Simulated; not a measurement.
# What PBE and CCSD(T) cost for CH6BGaSi

CH6BGaSi has 10 atoms, and is taken here as neutral and with spin multiplicity 1. A run at the CCSD(T)/def2-TZVPP level (236 basis functions) took 1.8 min, on 4 threads of an Arm Neoverse V2.

Neighbour distances include: Ga–Si 2.45 Å, Ga–C 2.01 Å, Ga–B 2.16 Å, Si–C 1.87 Å. Single points, computed with an electronic-structure code. Hardware for each run: 4 threads of an Arm Neoverse V2.

| Method | Basis | Energy (hartree) | Correlation energy (hartree) | HOMO–LUMO gap (eV) | Dipole (D) | Wall time | Notes |
| --- | --- | --- | --- | --- | --- | --- | --- |
| PBE-D4 | def2-TZVPP (236 functions) | −2280.35595 | – | 3.02 | 1.69 | 2.6 s | also forces |
| r²SCAN-D4 | def2-TZVPP (236 functions) | −2280.81394 | – | 3.34 | 1.69 | 5.5 s | also forces |
| B3LYP-D4 | def2-TZVPP (236 functions) | −2280.97986 | – | 4.27 | 1.66 | 4.9 s | also forces |
| PBE0-D4 | def2-TZVPP (236 functions) | −2280.43595 | – | 4.66 | – | 3.3 s |  |
| ωB97X-V | def2-TZVPP (236 functions) | −2280.64520 | – | 8.66 | – | 8.5 s |  |
| B2PLYP | def2-TZVPP (236 functions) | −2280.33042 | – | – | – | 6.0 s | 16 frozen orbitals |
| MP2 | def2-QZVPP (453 functions) | −2279.15206 | −0.92028 | – | – | 23 s | 16 frozen orbitals |
| CCSD(T) | def2-TZVPP (236 functions) | −2278.89263 | −0.71234 | – | – | 1.8 min | 16 frozen orbitals |

On like hardware and at like settings, r²SCAN-D4/def2-TZVPP took about 2.1 times as long as PBE-D4/def2-TZVPP, and B3LYP-D4/def2-TZVPP about 1.9 times. No ratio to PBE-D4/def2-TZVPP is drawn for the other higher levels, since the runs differ in settings.

The CCSD(T)/def2-TZVPP run was launched with `dft run in.yaml --threads 4 --pin off --events-out ev --progress --plain --max-ram 10444MiB`.

Each time is the wall time of a single run on a shared host, where other jobs can slow it. The program was a development build of December 2026, and later builds may differ in speed. Unless noted, its times include a search for a lower state from other starts. The results hold for the settings shown, and need not be converged.
